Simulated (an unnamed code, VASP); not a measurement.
# The cost of calculations on Li2MoO3

The system is a crystal of composition Li2MoO3. A relaxation of cell and atoms at the r²SCAN+rVV10 level (6 atoms, 8×8×4 k mesh) finished in 43 s in the unnamed code, on 2 threads of an Arm Neoverse V1.

Starting cell: 6 atoms, space group P-4m2, edges of 2.849, 2.849 and 6.329 Å, angles of 90°, 8.56 Å³ per atom. Relaxation of cell and atoms, computed with the unnamed code. Settings: plane waves to 500 eV with PAW; an 8×8×4 k mesh; no spin polarisation. r²SCAN+rVV10 took 43 s on 2 threads of an Arm Neoverse V1. Result: relaxed volume 8.59 Å³/atom, no gap.

Starting cell: 6 atoms, space group P1, edges of 2.843, 2.890 and 6.323 Å, angles of 91.9°, 89.3° and 89.8°, 8.65 Å³ per atom. Relaxation of cell and atoms, run with VASP 6.6.1. Settings: plane waves to 750 eV with PAW (Li_sv, Mo_sv, O); a 6×6×4 k mesh; no spin polarisation; PBEsol. Result: relaxed volume 8.57 Å³/atom, no gap.

The r²SCAN+rVV10 run was launched with `dft run input.yaml --threads 2 --pin off --max-ram 2211MiB --backend cpu --events-out ev --progress --plain --runs-dir out`.

Times are wall-clock times, each measured once on a host shared with other jobs, which makes it rough. The unnamed code was a development build of December 2026, and later builds may differ in speed. Results belong to these settings; their convergence is not shown here.
